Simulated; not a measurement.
# How long does CCSD(T) take for C2H6BeGe?

C2H6BeGe has 10 atoms, and is taken here as neutral and with spin multiplicity 1. A run at the CCSD(T)/def2-TZVP level (165 basis functions) took 73 s, on 2 threads of an Arm Neoverse V1. Every run below took under five minutes.

Neighbour distances include: Ge–C 1.92 Å, Be–Ge 2.39 Å, Be–C 1.70 to 1.78 Å, Ge–H 1.73 Å. Single points, computed with an electronic-structure code. Hardware for each run: 2 threads of an Arm Neoverse V1.
- PBE0 (def2-TZVPD, 204 functions; also forces): 8.7 s; energy −2171.17940 hartree, HOMO–LUMO gap 4.71 eV, dipole 1.43 D
- CCSD(T) (def2-TZVP, 165 functions; 11 frozen orbitals): 73 s; energy −2169.94218 hartree, correlation energy −0.72914 hartree

No cost ratio is given, since the runs differ in settings.

The CCSD(T)/def2-TZVP run was launched with `dft run input.yaml --threads 2 --pin off --max-ram 4350MiB --events-out events.jsonl --progress --plain --runs-dir runs`.

Each time is the wall time of a single run on a host shared with other jobs, which makes it rough. The program was a development build of December 2026, and later builds may differ in speed. Unless noted, its times include a search for a lower state from other starts. The results hold for the settings shown, and need not be converged.
